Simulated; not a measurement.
# What PBEsol and HSE06 cost for AlCl3

The system is a crystal of composition AlCl3. A run at the HSE06 level (8 atoms, 4×4×2 k mesh) finished in 2.3 min, on 2 threads of an Intel Xeon Platinum 8375C (Ice Lake).

Cell: 8 atoms, space group C2/m, edges of 5.932, 5.932 and 6.576 Å, angles of 98.4°, 98.4° and 120°, 23.97 Å³ per atom. Single points with forces, stress, DOS, Bader charges, populations and fields on a grid, computed with an electronic-structure code. Settings: plane waves to 420 eV with PAW (an earlier set); no spin polarisation. Each run used 2 threads of an Intel Xeon Platinum 8375C (Ice Lake).

| Method | k mesh | Gap (eV) | Pressure (GPa) | Largest force (eV/Å) | Wall time | Notes |
| --- | --- | --- | --- | --- | --- | --- |
| PBEsol | 6×6×4 | 5.31 | 0.0 | 0.005 | 42 s | also bands on a path |
| HSE06 | 4×4×2 | 6.84 | 0.3 | 0.070 | 2.3 min | also bands on a path |
| PBE0 | 4×4×2 | 7.61 | 0.3 | 0.073 | 80 s |  |

No ratio to PBEsol is drawn for HSE06 or PBE0, since the runs differ in settings.

The HSE06 run was launched with `dft run input.yaml --threads 2 --pin off --max-ram 5632MiB --backend cpu --events-out ev --progress --plain --runs-dir out`.

Each time is the wall time of a single run on a host shared with other jobs, which makes it rough. The times of the program are those of a development build of December 2026. Gaps are read on the k mesh, which can miss the band edges. The results hold for the settings shown, and need not be converged.
